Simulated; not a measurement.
# C5H3ClF3N at 3 levels of theory: results, times and hardware

C5H3ClF3N (SMILES FC(F)(F)c1cc(Cl)c[nH]1) has 13 atoms, and is taken here as neutral and with spin multiplicity 1. A run at the CCSD(T)/def2-SVP level (159 basis functions) took 4.2 min, on 2 threads of an Intel Xeon at 2.5 GHz (Skylake/Cascade Lake). Every run below took under five minutes.

Neighbour distances include: C–Cl 1.72 Å, C–F 1.33 to 1.34 Å, C–N 1.36 Å, C–C 1.38 to 1.49 Å. Single points, computed with an electronic-structure code. Each one ran with 2 threads of an Intel Xeon at 2.5 GHz (Skylake/Cascade Lake).

| Method | Basis | Energy (hartree) | Correlation energy (hartree) | Wall time | Notes |
| --- | --- | --- | --- | --- | --- |
| MP2 | def2-TZVPP (363 functions) | −1005.49664 | −1.91610 | 71 s | 14 frozen orbitals |
| CCSD(T) | def2-SVP (159 functions) | −1004.35472 | −1.57964 | 4.2 min | 14 frozen orbitals |

No ratio is drawn from the two times, since the runs differ in settings.

Another geometry was used too. Neighbour distances include: C–Cl 1.71 Å, C–F 1.34 to 1.35 Å, C–N 1.35 to 1.36 Å, C–C 1.37 to 1.49 Å. Single point, computed with an electronic-structure code. Settings: def2-SVP (159 functions); no search from other starts. r²SCAN-D4 took 7.8 s on 2 threads of an Intel Xeon at 2.5 GHz (Skylake/Cascade Lake). Result: energy −1005.97882 hartree, HOMO–LUMO gap 5.09 eV.

The CCSD(T)/def2-SVP run was launched with `dft run input.yaml --threads 2 --pin off --max-ram 5220MiB --events-out events.jsonl --progress --plain --runs-dir runs`.

Times are wall-clock times, each measured once on a host shared with other jobs, which makes it rough. The times of the program are those of a development build of December 2026. Unless noted, its times include a search for a lower state from other starts. The results hold for the settings shown, and need not be converged.
